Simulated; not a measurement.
Timings for SiNH3F2: PBE, CCSD(T) and more

SiNH3F2 has 7 atoms, and is taken here with a charge of +1 and with spin multiplicity 2. A run at the CCSD(T)/def2-QZVPP level (331 basis functions) took 23 s, on one NVIDIA H100 GPU and 2 threads of an AMD EPYC 7R13 (Zen 3). Every run below took under a minute.

Neighbour distances: Si–F 1.59 Å, Si–N 1.68 Å, Si–H 1.47 Å, N–H 1.01 Å. Single points, run with an electronic-structure code. Settings: unrestricted.

Method     Basis                       Energy (hartree)  Correlation energy (hartree)  Wall time  Hardware                                            Notes
PBE-D4     def2-TZVPP (177 functions)  −545.22984        –                             5.5 s      2 threads, AMD EPYC 7R13 (Zen 3)
r²SCAN-D4  def2-TZVPP (177 functions)  −545.50281        –                             7.5 s      2 threads, AMD EPYC 7R13 (Zen 3)
B3LYP-D4   def2-TZVPP (177 functions)  −545.66059        –                             5.5 s      2 threads, AMD EPYC 7R13 (Zen 3)
PBE0-D4    def2-TZVPP (177 functions)  −545.25813        –                             4.6 s      2 threads, AMD EPYC 7R13 (Zen 3)
ωB97M-V    def2-TZVPP (177 functions)  −545.54182        –                             14 s       2 threads, AMD EPYC 7R13 (Zen 3)
B2PLYP     def2-TZVPP (177 functions)  −545.36938        –                             11 s       2 threads, AMD EPYC 7R13 (Zen 3)                    8 frozen orbitals
CCSD(T)    def2-TZVPP (177 functions)  −544.78718        −0.82402                      3.4 s      1 × NVIDIA H100 + 2 threads, AMD EPYC 7R13 (Zen 3)  8 frozen orbitals
CCSD(T)    def2-QZVPP (331 functions)  −544.87771        −0.89218                      23 s       1 × NVIDIA H100 + 2 threads, AMD EPYC 7R13 (Zen 3)  8 frozen orbitals

No ratio to PBE-D4/def2-TZVPP is drawn for the higher levels, because of different hardware or settings or searches for a lower state.

The CCSD(T)/def2-QZVPP run was launched with:
    dft run in.yaml --threads 2 --pin off --events-out ev --progress --plain --max-ram 22528MiB --backend cuda --devices 0, --max-vram 18GiB

Each time is the wall time of a single run on a host shared with other jobs, which makes it rough. Other jobs may have used the GPU too. The times of the program are those of a development build of December 2026. Unless noted, its times include a search for a lower state from other starts. Results belong to these settings; their convergence is not shown here.
